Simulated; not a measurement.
# The cost of calculations on Al7N7

Al7N7 has 14 atoms, and is taken here with a charge of −1 and with spin multiplicity 2. A run at the PBE0-D4/def2-TZVP level (476 basis functions) finished in 19 s, on one NVIDIA H100 GPU and 2 threads of an AMD EPYC 7R13 (Zen 3). Every run below took under a minute.

Neighbour distances: Al–Al 2.48 to 2.77 Å, Al–N 1.73 to 2.00 Å. Single points, computed with an electronic-structure code. Settings: def2-TZVP (476 functions); unrestricted; no search from other starts; density fitting. Each run used one NVIDIA H100 GPU and 2 threads of an AMD EPYC 7R13 (Zen 3).
- PBE-D4 (started from an earlier run): 19 s; energy −2079.52820 hartree
- CAM-B3LYP-D4 (started from an earlier run): 23 s; energy −2080.72310 hartree
- PBE0-D4: 19 s; energy −2079.63352 hartree

No ratio to PBE-D4 is drawn for CAM-B3LYP-D4 or PBE0-D4, because of different settings or a start from an earlier run. A busy host probably lengthened the runs of PBE-D4, CAM-B3LYP-D4 and PBE0-D4.

The PBE0-D4 run was launched with `dft run in.yaml --threads 2 --pin off --events-out ev --progress --plain --max-ram 32768MiB --backend cuda --devices 0, --max-vram 18GiB`.

Times are wall-clock times, each measured once on a host shared with other jobs, which makes it rough. Other jobs may have used the GPU too. The program was a development build of December 2026, and later builds may differ in speed. The results hold for the settings shown, and need not be converged.
